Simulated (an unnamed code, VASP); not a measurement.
Timings for ZrNb: PBE and r²SCAN

The system is a crystal of composition ZrNb. A relaxation of cell and atoms at the r²SCAN level (2 atoms, 6×6×6 k mesh) needed 3.2 min in VASP, with 1 MPI rank on an Intel Xeon Platinum 8375C (Ice Lake).

Starting cell: 2 atoms, space group Pm-3m, edges of 3.361 Å, angles of 90°, 18.98 Å³ per atom. Relaxation of cell and atoms, computed with VASP 6.6.1. Settings: plane waves to 550 eV with PAW (Nb_sv, Zr_sv); a 6×6×6 k mesh; no spin polarisation. r²SCAN took 3.2 min with 1 MPI rank on an Intel Xeon Platinum 8375C (Ice Lake). Result: relaxed volume 20.23 Å³/atom, no gap.

The time of r²SCAN includes a first relaxation with PBE, which took 59 s.

Starting cell: 2 atoms, space group Pm-3m, edges of 3.461 Å, angles of 90°, 20.73 Å³ per atom. Relaxation of cell and atoms, computed with the unnamed code. Settings: plane waves to 420 eV with PAW; a 16×16×16 k mesh; no spin polarisation; PBE. Result: relaxed volume 20.27 Å³/atom, no gap.

Each step of the r²SCAN run was launched with:
    mpirun -np 1 vasp_std > vasp.out

Each time is the wall time of a single run on a host shared with other jobs, which makes it rough. Results belong to these settings; their convergence is not shown here.
